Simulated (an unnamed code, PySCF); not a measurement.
The cost of calculations on C4H7FO3S

C4H7FO3S (SMILES CC1OS(=O)OC1(C)F) has 16 atoms, and is taken here as neutral and with spin multiplicity 1. A run at the CCSD(T)/def2-SVP level (165 basis functions) took 85 s in the unnamed code, on 4 threads of an Arm Neoverse V1.

Neighbour distances include: S–O 1.48 to 1.75 Å, C–F 1.40 Å, C–O 1.40 to 1.44 Å, C–C 1.51 to 1.55 Å. Single points, run with the unnamed code. Each run used 4 threads of an Arm Neoverse V1.

Method   Basis                       Energy (hartree)  Correlation energy (hartree)  HOMO–LUMO gap (eV)  Dipole (D)  Wall time  Notes
PBE0     def2-SVPD (255 functions)   −879.21057        –                             7.19                2.98        10 s       also forces
MP2      def2-TZVPP (388 functions)  −879.09626        −1.82448                      –                   –           15 s       13 frozen orbitals
CCSD(T)  def2-SVP (165 functions)    −878.06143        −1.54134                      –                   –           85 s       13 frozen orbitals

No ratio to PBE0/def2-SVPD is drawn for MP2/def2-TZVPP or CCSD(T)/def2-SVP, since the runs differ in settings.

Another geometry was used too. Neighbour distances include: S–O 1.42 to 1.71 Å, C–F 1.39 Å, C–O 1.37 to 1.40 Å, C–C 1.52 to 1.55 Å. NMR calculations, computed with PySCF 2.14.0 (with in-house routines). Settings: pcSseg-1 (195 functions); density fitting. Hardware for each run: 1 thread of an Arm Neoverse V1.

Method   Mean C shielding (ppm)  Mean H shielding (ppm)  HOMO–LUMO gap (eV)  Notes
HCTH407  119.6                   29.73                   5.08                also fields on a grid
PBE0     123.6                   29.79                   7.53                also field gradients

Another geometry was used too. Neighbour distances include: S–O 1.43 to 1.70 Å, C–F 1.40 Å, C–O 1.37 to 1.41 Å, C–C 1.52 to 1.55 Å. Single point, computed with the unnamed code. Settings: def2-SVP (165 functions); no search from other starts. r²SCAN-D4 took 2.6 s on 4 threads of an Arm Neoverse V1. Result: energy −879.54844 hartree.

The CCSD(T)/def2-SVP run was launched with:
    dft run input.yaml --threads 4 --pin off --max-ram 7830MiB --events-out events.jsonl --progress --plain --runs-dir runs

Each time is the wall time of a single run on a host shared with other jobs, which makes it rough. The times of the unnamed code are those of a development build of December 2026. Unless noted, its times include a search for a lower state from other starts. The results hold for the settings shown, and need not be converged.
